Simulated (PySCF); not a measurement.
Timings for CH13NOSi4: mPW1PW91 and PBE0

CH13NOSi4 (SMILES CO[Si]([SiH3])([SiH3])[SiH2]N) has 20 atoms, and is taken here as neutral and with spin multiplicity 1. An NMR calculation at the PBE0/pcSseg-1 level (212 basis functions) took 82 s in PySCF, on 1 thread of an Intel Xeon at 2.7 GHz. Every run below took under five minutes.

Neighbour distances include: Si–Si 2.34 to 2.36 Å, Si–O 1.68 Å, Si–N 1.74 Å, C–O 1.40 Å. NMR calculations, computed with PySCF 2.14.0 (with in-house routines). Settings: pcSseg-1 (212 functions); density fitting. Hardware for each run: 1 thread of an Intel Xeon at 2.7 GHz.

Method    Mean C shielding (ppm)  Mean H shielding (ppm)  HOMO–LUMO gap (eV)  Wall time  Notes
PBE0      128.2                   28.08                   6.15                82 s       also field gradients
mPW1PW91  127.3                   28.15                   6.20                73 s

No cost ratio is given, since the runs differ in settings.

Times are wall-clock times, each measured once on a host shared with other jobs, which makes it rough. The results hold for the settings shown, and need not be converged.
